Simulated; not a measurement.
# The cost of calculations on Si2OCl2

Si2OCl2 (SMILES O=[Si](Cl)[Si]Cl) has 5 atoms, and is taken here as neutral and with spin multiplicity 3, which need not be its ground state. A run at the r²SCAN-D4/def2-SVP level (86 basis functions) finished in 4.8 s, on 1 thread of an Intel Xeon Platinum 8259CL (Cascade Lake).

Neighbour distances: Si–Cl 2.03 to 2.06 Å, Si–Si 2.24 Å, Si–O 1.51 Å. Single points, computed with an electronic-structure code. Settings: unrestricted. Each one ran with 1 thread of an Intel Xeon Platinum 8259CL (Cascade Lake).
- r²SCAN-D4 (def2-SVP, 86 functions; no search from other starts): 4.8 s; energy −1573.96231 hartree
- HF (STO-3G, 41 functions): 2.5 s; energy −1554.20561 hartree

No cost ratio is given, since the runs differ in settings. ⟨S²⟩ of the unrestricted determinant reaches 2.44, against 2.00 for a pure spin state.

The r²SCAN-D4/def2-SVP run was launched with `dft run input.yaml --threads 1 --pin off --max-ram 2610MiB --events-out events.jsonl --progress --plain --runs-dir runs`.

Each time is the wall time of a single run on a host shared with other jobs, which makes it rough. The times of the program are those of a development build of December 2026. Unless noted, its times include a search for a lower state from other starts. The results hold for the settings shown, and need not be converged.
